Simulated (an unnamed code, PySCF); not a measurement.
# The cost of calculations on C3H6FN

C3H6FN (SMILES CC(=N)CF) has 11 atoms, and is taken here as neutral and with spin multiplicity 1. A run at the CCSD(T)/def2-TZVPP level (239 basis functions) needed 2.0 min in the unnamed code, on 4 threads of an Arm Neoverse V2.

Neighbour distances include: C–F 1.37 Å, C–N 1.26 Å, C–C 1.49 to 1.51 Å, N–H 1.02 Å. Single points, computed with the unnamed code. Each run used 4 threads of an Arm Neoverse V2.

| Method | Basis | Energy (hartree) | Correlation energy (hartree) | HOMO–LUMO gap (eV) | Dipole (D) | Wall time | Notes |
| --- | --- | --- | --- | --- | --- | --- | --- |
| PBE-D4 | def2-TZVPP (239 functions) | −272.30574 | – | 4.98 | 2.65 | 1.9 s | also forces |
| r²SCAN-D4 | def2-TZVPP (239 functions) | −272.47550 | – | 5.53 | 2.76 | 3.6 s | also forces |
| PBE0-D4 | def2-TZVPP (239 functions) | −272.32103 | – | 7.64 | – | 1.9 s |  |
| ωB97M-V | def2-TZVPP (239 functions) | −272.51460 | – | 12.28 | 2.77 | 8.0 s | also forces |
| ωB97X-V | def2-TZVPP (239 functions) | −272.53396 | – | 12.47 | – | 5.5 s |  |
| B2PLYP | def2-TZVPP (239 functions) | −272.41374 | – | – | – | 3.9 s | 5 frozen orbitals |
| MP2 | def2-QZVPP (465 functions) | −272.11580 | −1.02379 | – | – | 18 s | 5 frozen orbitals |
| CCSD(T) | def2-TZVPP (239 functions) | −272.10448 | −1.02480 | – | – | 2.0 min | 5 frozen orbitals |

At the same numerical settings on the same kind of machine, r²SCAN-D4/def2-TZVPP took about 1.9 times as long as PBE-D4/def2-TZVPP, and ωB97M-V/def2-TZVPP about 4.3 times. No ratio to PBE-D4/def2-TZVPP is drawn for the other higher levels, since the runs differ in settings.

Neighbour distances include: C–F 1.37 Å, C–N 1.26 Å, C–C 1.49 to 1.51 Å, N–H 1.02 Å. Single point, run with PySCF 2.14.0. Settings: aug-pc-1 (169 functions). G₀W₀@r2SCAN result: HOMO–LUMO gap 10.03 eV.

The GW gap is that between quasiparticle levels.

The CCSD(T)/def2-TZVPP run was launched with `dft run in.yaml --threads 4 --pin off --events-out ev --progress --plain --max-ram 10444MiB`.

Times are wall-clock times, each measured once on a host shared with other jobs, which makes it rough. The times of the unnamed code are those of a development build of December 2026. Unless noted, its times include a search for a lower state from other starts. The results hold for the settings shown, and need not be converged.
